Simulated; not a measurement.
The cost of calculations on C4H5FO3

C4H5FO3 (SMILES C=C(O)C(F)OC=O) has 13 atoms, and is taken here as neutral and with spin multiplicity 1. A run at the CCSD(T)/def2-SVP level (137 basis functions) needed 2.1 min, on 2 threads of an AMD EPYC (Zen 3). Every run below took under five minutes.

Neighbour distances include: C–F 1.37 Å, C–O 1.19 to 1.40 Å, C–C 1.34 to 1.50 Å, O–H 0.97 Å. Single points, run with an electronic-structure code. Each run used 2 threads of an AMD EPYC (Zen 3).

Method   Basis                       Energy (hartree)  Correlation energy (hartree)  Wall time  Notes
MP2      def2-TZVPP (318 functions)  −480.17099        −1.58104                      35 s       8 frozen orbitals
CCSD(T)  def2-SVP (137 functions)    −479.34643        −1.33172                      2.1 min    8 frozen orbitals

No cost ratio is given, since the runs differ in settings.

Another geometry was used too. Neighbour distances include: C–F 1.37 Å, C–O 1.19 to 1.41 Å, C–C 1.32 to 1.51 Å, O–H 0.97 Å. Single point, run with an electronic-structure code. Settings: def2-SVP (137 functions); no search from other starts. r²SCAN-D4 took 6.0 s on 2 threads of an AMD EPYC (Zen 3). Result: energy −480.31787 hartree, HOMO–LUMO gap 5.02 eV.

The CCSD(T)/def2-SVP run was launched with:
    dft run input.yaml --threads 2 --pin off --max-ram 5220MiB --events-out events.jsonl --progress --plain --runs-dir runs

Times are wall-clock times, each measured once on a shared host, where other jobs can slow it. The times of the program are those of a development build of December 2026. Unless noted, its times include a search for a lower state from other starts. The results hold for the settings shown, and need not be converged.
